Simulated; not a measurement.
C4H10P2Si at 2 levels of theory: results, times and hardware

C4H10P2Si (SMILES C#CCC[SiH](P)P) has 17 atoms, and is taken here as neutral and with spin multiplicity 1. A run at the r²SCAN-D4/def2-SVP level (160 basis functions) finished in 2.5 s, on 4 threads of an Arm Neoverse V1. Every run below took under ten seconds.

Neighbour distances include: Si–P 2.25 Å, Si–C 1.91 Å, C–C 1.20 to 1.53 Å, P–H 1.38 Å. Single points, computed with an electronic-structure code. Hardware for each run: 4 threads of an Arm Neoverse V1.

Method     Basis                     Energy (hartree)  Wall time  Notes
r²SCAN-D4  def2-SVP (160 functions)  −1129.98232       2.5 s      no search from other starts
HF         STO-3G (57 functions)     −1114.82143       0.26 s

No cost ratio is given, since the runs differ in settings.

The r²SCAN-D4/def2-SVP run was launched with:
    dft run input.yaml --threads 4 --pin off --max-ram 7830MiB --events-out events.jsonl --progress --plain --runs-dir runs

Times are wall-clock times, each measured once on a shared host, where other jobs can slow it. The program was a development build of December 2026, and later builds may differ in speed. Unless noted, its times include a search for a lower state from other starts. The results hold for the settings shown, and need not be converged.
